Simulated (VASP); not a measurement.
# Timings for Ti2C3: PBE and r²SCAN

The system is a crystal of composition Ti2C3. A relaxation of cell and atoms at the r²SCAN level (5 atoms, 6×6×4 k mesh) needed 37 min in VASP, with 1 MPI rank on an Intel Xeon Platinum 8488C (Sapphire Rapids).

Starting cell: 5 atoms, space group P-3m1, edges of 3.349, 3.349 and 5.211 Å, angles of 90°, 90° and 120°, 10.12 Å³ per atom. Relaxations of cell and atoms, run with VASP 6.6.1. Settings: plane waves to 600 eV with PAW (C, Ti_sv); a 6×6×4 k mesh; no spin polarisation.
- PBE: 8.3 min with 1 MPI rank on an AMD EPYC (Zen 5); relaxed volume 9.08 Å³/atom, no gap
- r²SCAN: 37 min with 1 MPI rank on an Intel Xeon Platinum 8488C (Sapphire Rapids); relaxed volume 9.08 Å³/atom, no gap

No ratio is drawn from the two times, since the runs differ in hardware and settings. The time of r²SCAN includes a first step with PBE, which took 23 s.

Each step of the r²SCAN run was launched with `mpirun -np 1 vasp_std > vasp.out`.

Each time is the wall time of a single run on a host shared with other jobs, which makes it rough. The results hold for the settings shown, and need not be converged.
